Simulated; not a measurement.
# What PBE and HSE06 cost for AlAsO4

The system is a crystal of composition AlAsO4. A run at the HSE06 level (6 atoms, 4×4×4 k mesh) took 21 s, on one NVIDIA H100 GPU and 2 threads of an AMD EPYC 7R13 (Zen 3). Every run below took under five minutes.

Cell: 6 atoms, space group I-4, edges of 5.215 Å, angles of 121.6°, 121.6° and 87.3°, 16.29 Å³ per atom. Single points with forces and stress, run with an electronic-structure code. Settings: no spin polarisation.
- PBE (plane waves to 420 eV with PAW; 8×8×8 mesh; also bands on a path): 12 s on 2 threads of an Arm Neoverse V1; gap 4.70 eV, pressure 4.6 GPa, largest force 0.562 eV/Å
- r²SCAN (plane waves to 500 eV with PAW; 6×6×6 mesh): 11 s on 2 threads of an Arm Neoverse V1; gap 5.37 eV, pressure 0.0 GPa, largest force 0.003 eV/Å
- HSE06 (plane waves to 420 eV with PAW; 4×4×4 mesh; also bands on a path): 21 s on one NVIDIA H100 GPU and 2 threads of an AMD EPYC 7R13 (Zen 3); gap 6.61 eV, pressure −0.3 GPa, largest force 0.190 eV/Å

No ratio to PBE is drawn for r²SCAN or HSE06, since the runs differ in hardware or settings.

Starting cell: 6 atoms, space group I-4, edges of 5.198 Å, angles of 121.2°, 121.2° and 87.9°, 16.24 Å³ per atom. Relaxation of cell and atoms, computed with an electronic-structure code. Settings: plane waves to 500 eV with PAW; a 6×6×6 k mesh; no spin polarisation. r²SCAN took 90 s on 1 thread of an Arm Neoverse V2. Result: relaxed volume 16.29 Å³/atom, gap 5.37 eV.

The r²SCAN (relaxation) run was launched with `dft run input.yaml --threads 1 --pin off --max-ram 2560MiB --backend cpu --events-out ev --progress --plain --runs-dir out`.

Each time is the wall time of a single run on a shared host, where other jobs can slow it. Other jobs may have used the GPU too. The program was a development build of December 2026, and later builds may differ in speed. Gaps are read on the k mesh, which can miss the band edges. The results hold for the settings shown, and need not be converged.
